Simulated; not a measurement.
# Timings for Na32GeF31: PBEsol and HSE06

The system is a supercell of composition Na32GeF31 with a charge of −3 per cell. A run at the HSE06 level (64 atoms, 1×1×1 shifted k mesh) finished in 42 s, on one NVIDIA H100 GPU and 2 threads of an AMD EPYC 7R13 (Zen 3). Every run below took under a minute.

Cell: 64 atoms, edges of 9.260 Å, angles of 90°, 12.41 Å³ per atom. Single point with forces, populations and analysis of states, run with an electronic-structure code. Settings: plane waves to 420 eV with PAW; a 1×1×1 shifted k mesh; no spin polarisation; symmetry off. HSE06 took 42 s on one NVIDIA H100 GPU and 2 threads of an AMD EPYC 7R13 (Zen 3). Result: gap 1.45 eV, largest force 0.204 eV/Å.

Starting cell: 64 atoms, edges of 9.260 Å, angles of 90°, 12.41 Å³ per atom. Its atoms' positions may differ from those above. Relaxation of the atoms, computed with an electronic-structure code. Further output: populations. Settings: plane waves to 420 eV with PAW; a 1×1×1 shifted k mesh; no spin polarisation; symmetry off. PBEsol took 24 s on one NVIDIA H100 GPU and 2 threads of an AMD EPYC 7R13 (Zen 3). Result: gap 0.85 eV.

The HSE06 run was launched with `dft run in.yaml --threads 2 --pin off --max-ram 20900MiB --runs-dir r --events-out ev --progress --plain --backend cuda --devices 0, --max-vram 18GiB`.

Times are wall-clock times, each measured once on a host shared with other jobs, which makes it rough. Other jobs may have used the GPU too. The program was a development build of December 2026, and later builds may differ in speed. Gaps lie between the cell's highest filled and lowest empty level on the k mesh. The results hold for the settings shown, and need not be converged.
